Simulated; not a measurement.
# Timings for C2H9AlSi: PBE, PBE0 and more

C2H9AlSi has 13 atoms, and is taken here with a charge of +1 and with spin multiplicity 2. A run at the PBE0-D4/def2-TZVP level (190 basis functions) needed 4.4 s, on 4 threads of an Arm Neoverse V1, building on an earlier run.

Neighbour distances: Al–Si 2.47 Å, Al–C 1.96 Å, Si–H 1.50 Å, C–H 1.10 to 1.11 Å. Single points, run with an electronic-structure code. Settings: def2-TZVP (190 functions); unrestricted; no search from other starts; started from an earlier run. Each one ran with 4 threads of an Arm Neoverse V1.

| Method | Energy (hartree) | Wall time |
| --- | --- | --- |
| PBE-D4 | −612.86610 | 2.7 s |
| r²SCAN-D4 | −613.16184 | 6.0 s |
| PBE0-D4 | −612.92964 | 4.4 s |

No ratio to PBE-D4 is drawn for r²SCAN-D4 or PBE0-D4, because of a start from an earlier run.

The PBE0-D4 run was launched with `dft run in.yaml --threads 4 --pin off --events-out ev --progress --plain --max-ram 3916MiB`.

Each time is the wall time of a single run on a shared host, where other jobs can slow it. The times of the program are those of a development build of December 2026. Results belong to these settings; their convergence is not shown here.
